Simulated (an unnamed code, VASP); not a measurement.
The cost of calculations on Mg3FeN3

The system is a crystal of composition Mg3FeN3. A run at the r²SCAN level (14 atoms, 6×8×6 k mesh) finished in 29 min in the unnamed code, on 1 thread of an Arm Neoverse N1.

Cell: 14 atoms, space group P2_1/m, edges of 6.133, 4.336 and 6.317 Å, angles of 90°, 101.1° and 90°, 11.78 Å³ per atom. Single point with forces, stress, populations and field gradients, run with VASP 6.6.1. Settings: plane waves to 520 eV with PAW (Fe, Mg, N); a 6×8×6 k mesh; spin-polarised; PBE. Result: no gap, pressure −0.2 GPa, largest force 0.091 eV/Å, net moment 5.88 μB.

The cell is the same as above. Single point with forces, stress, populations, fields on a grid and field gradients, run with the unnamed code. Settings: plane waves to 500 eV with PAW; a 6×8×6 k mesh; spin-polarised. r²SCAN took 29 min on 1 thread of an Arm Neoverse N1. Result: gap 0.15 eV, pressure −2.9 GPa, largest force 0.285 eV/Å, net moment 6.00 μB.

The r²SCAN run was launched with:
    dft run input.yaml --threads 1 --pin off --max-ram 3072MiB --backend cpu --events-out ev --progress --plain --runs-dir out

Times are wall-clock times, each measured once on a shared host, where other jobs can slow it. The unnamed code was a development build of December 2026, and later builds may differ in speed. With spin, its times can include a search for a lower state. Gaps are read on the k mesh, which can miss the band edges. The results hold for the settings shown, and need not be converged.
